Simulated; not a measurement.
CH6NSb: results and run times by method

CH6NSb (SMILES [CH3][SbH][NH2]) has 9 atoms, and is taken here as neutral and with spin multiplicity 1. A run at the CCSD(T)/def2-TZVPP level (196 basis functions) finished in 2.1 min, on 2 threads of an Arm Neoverse V1. Every run below took under five minutes.

Neighbour distances include: Sb–N 2.04 Å, C–Sb 2.15 Å, Sb–H 1.73 Å, N–H 1.01 Å. Single points, run with an electronic-structure code. Settings: core potential. Hardware for each run: 2 threads of an Arm Neoverse V1.

Method        Basis                       Energy (hartree)  Correlation energy (hartree)  HOMO–LUMO gap (eV)  Dipole (D)  Wall time  Notes
LDA           def2-TZVPP (196 functions)  −335.53062        –                             4.59                –           1.4 s
BLYP-D4       def2-TZVPP (196 functions)  −336.67309        –                             4.54                –           2.4 s
B97M-V        def2-TZVPP (196 functions)  −336.74755        –                             5.04                –           12 s
r²SCAN-D4     def2-TZVPP (196 functions)  −336.79347        –                             5.19                0.58        6.0 s      also forces
CAM-B3LYP-D4  def2-TZVPP (196 functions)  −336.70021        –                             8.68                –           3.4 s
HSE06-D4      def2-TZVPP (196 functions)  −336.64229        –                             5.77                –           3.5 s
PBE0-D4       def2-TZVPP (196 functions)  −336.65020        –                             6.53                –           3.2 s
B2PLYP        def2-TZVPP (196 functions)  −336.46161        –                             –                   –           6.5 s      6 frozen orbitals
MP2           def2-QZVPP (376 functions)  −336.13242        −1.02422                      –                   –           22 s       6 frozen orbitals
RPA@PBE       def2-TZVPP (196 functions)  −336.23075        −1.16921                      –                   –           6.5 s      6 frozen orbitals
CCSD(T)       def2-TZVPP (196 functions)  −335.90410        −0.80328                      –                   –           2.1 min    6 frozen orbitals

On like hardware and at like settings, B2PLYP/def2-TZVPP took about 4.5 times as long as LDA/def2-TZVPP, RPA@PBE/def2-TZVPP about 4.5 times and CCSD(T)/def2-TZVPP about 85 times. No ratio to LDA/def2-TZVPP is drawn for r²SCAN-D4/def2-TZVPP or MP2/def2-QZVPP, since the runs differ in settings.

The CCSD(T)/def2-TZVPP run was launched with:
    dft run in.yaml --threads 2 --pin off --events-out ev --progress --plain --max-ram 4352MiB

Each time is the wall time of a single run on a host shared with other jobs, which makes it rough. The times of the program are those of a development build of December 2026. Unless noted, its times include a search for a lower state from other starts. Results belong to these settings; their convergence is not shown here.
